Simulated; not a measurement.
# Timings for NaSiH2Br: r²SCAN, CCSD(T) and more

NaSiH2Br (SMILES [SiH2+][Na-][Br]) has 5 atoms, and is taken here as neutral and with spin multiplicity 1. A run at the CCSD(T)/def2-TZVPP level (150 basis functions) took 40 s, on 2 threads of an Intel Xeon at 2.5 GHz (Skylake/Cascade Lake).

Neighbour distances: Na–Br 2.50 Å, Na–Si 2.93 Å, Si–H 1.48 Å. Single points, run with an electronic-structure code. Each run used 2 threads of an Intel Xeon at 2.5 GHz (Skylake/Cascade Lake).

| Method | Basis | Energy (hartree) | Wall time | Notes |
| --- | --- | --- | --- | --- |
| r²SCAN-D4 | def2-SVP (75 functions) | −3026.60635 | 4.2 s | no search from other starts |
| HF | STO-3G (38 functions) | −2991.27133 | 0.74 s |  |

No cost ratio is given, since the runs differ in settings.

Another geometry was used too. Neighbour distances: Na–Br 2.55 Å, Na–Si 3.08 Å, Si–H 1.51 Å. Single point, computed with an electronic-structure code. Settings: def2-TZVPP (150 functions). CCSD(T) (15 frozen orbitals) took 40 s on 2 threads of an Intel Xeon at 2.5 GHz (Skylake/Cascade Lake). Result: energy −3025.00028 hartree, correlation energy −0.60760 hartree.

The CCSD(T)/def2-TZVPP run was launched with `dft run input.yaml --threads 2 --pin off --max-ram 4350MiB --events-out events.jsonl --progress --plain --runs-dir runs`.

Times are wall-clock times, each measured once on a shared host, where other jobs can slow it. The program was a development build of December 2026, and later builds may differ in speed. Unless noted, its times include a search for a lower state from other starts. The results hold for the settings shown, and need not be converged.
